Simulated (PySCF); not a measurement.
C4H3FN2 at 3 levels of theory: results, times and hardware

C4H3FN2 (SMILES C=NC=C(F)C#N) has 10 atoms, and is taken here as neutral and with spin multiplicity 1. An NMR calculation at the PBE0/pcSseg-1 level (134 basis functions) took 14 s in PySCF, on 1 thread of an AMD EPYC 7B13 (Zen 3).

Neighbour distances: C–F 1.35 Å, C–N 1.15 to 1.35 Å, C–C 1.35 to 1.41 Å, C–H 1.08 to 1.09 Å. NMR calculations, computed with PySCF 2.14.0 (with in-house routines). Settings: density fitting. Each one ran with 1 thread of an AMD EPYC 7B13 (Zen 3).

Method   Basis                     Mean C shielding (ppm)  Mean H shielding (ppm)  HOMO–LUMO gap (eV)  Wall time  Notes
HCTH407  pcSseg-1 (134 functions)  52.4                    23.92                   3.06                17 s
LC-ωPBE  6-31G (69 functions)      74.5                    24.65                   9.80                11 s       also field gradients
PBE0     pcSseg-1 (134 functions)  49.6                    23.81                   5.12                14 s       also field gradients and fields on a grid

No ratio to HCTH407/pcSseg-1 is drawn for LC-ωPBE/6-31G or PBE0/pcSseg-1, since the runs differ in settings.

Each time is the wall time of a single run on a host shared with other jobs, which makes it rough. Results belong to these settings; their convergence is not shown here.
